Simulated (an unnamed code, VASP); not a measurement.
# How long does r²SCAN take for Ba3MgTe4?

The system is a crystal of composition Ba3MgTe4. A relaxation of cell and atoms at the r²SCAN+rVV10 level (8 atoms, 4×4×6 k mesh) finished in 88 s in the unnamed code, on 4 threads of an Arm Neoverse V2.

Starting cell: 8 atoms, space group Cmmm, edges of 8.231, 8.231 and 4.751 Å, angles of 90°, 90° and 109.7°, 37.90 Å³ per atom. Relaxation of cell and atoms, run with the unnamed code. Settings: plane waves to 500 eV with PAW; a 4×4×6 k mesh; no spin polarisation. r²SCAN+rVV10 took 88 s on 4 threads of an Arm Neoverse V2. Result: relaxed volume 38.96 Å³/atom, gap 1.81 eV.

The cell is the same as at the start above. Single point with forces and stress, computed with VASP 6.6.1. Settings: plane waves to 600 eV with PAW (Ba_sv, Mg, Te); a 4×4×4 k mesh; no spin polarisation; PBEsol. Result: gap 1.26 eV, pressure 0.4 GPa, largest force 0.043 eV/Å.

The r²SCAN+rVV10 run was launched with `dft run input.yaml --threads 4 --pin off --max-ram 4608MiB --backend cpu --events-out ev --progress --plain --runs-dir out`.

Times are wall-clock times, each measured once on a shared host, where other jobs can slow it. The times of the unnamed code are those of a development build of December 2026. Gaps are read on the k mesh, which can miss the band edges. The results hold for the settings shown, and need not be converged.
